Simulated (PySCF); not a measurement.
# C3H14BOPSi2: results and run times by method

C3H14BOPSi2 (SMILES BP[SiH2]O[Si](C)(C)C) has 22 atoms, and is taken here as neutral and with spin multiplicity 1. An NMR calculation at the B3LYP/pcSseg-1 level (227 basis functions) took 49 s in PySCF, on 1 thread of an Arm Neoverse V1. Every run below took under a minute.

Neighbour distances include: Si–P 2.25 Å, Si–O 1.64 to 1.68 Å, B–P 1.85 Å, Si–C 1.87 Å. NMR calculations, run with PySCF 2.14.0 (with in-house routines). Settings: pcSseg-1 (227 functions); density fitting. Each run used 1 thread of an Arm Neoverse V1.
- B3LYP: 49 s; mean C shielding 177.0 ppm, mean H shielding 29.05 ppm, HOMO–LUMO gap 5.19 eV
- PBE0 (continuum solvent, chloroform): 53 s; mean C shielding 182.7 ppm, mean H shielding 28.82 ppm, HOMO–LUMO gap 5.59 eV

No ratio is drawn from the two times, since the runs differ in settings.

Each time is the wall time of a single run on a host shared with other jobs, which makes it rough. The results hold for the settings shown, and need not be converged.
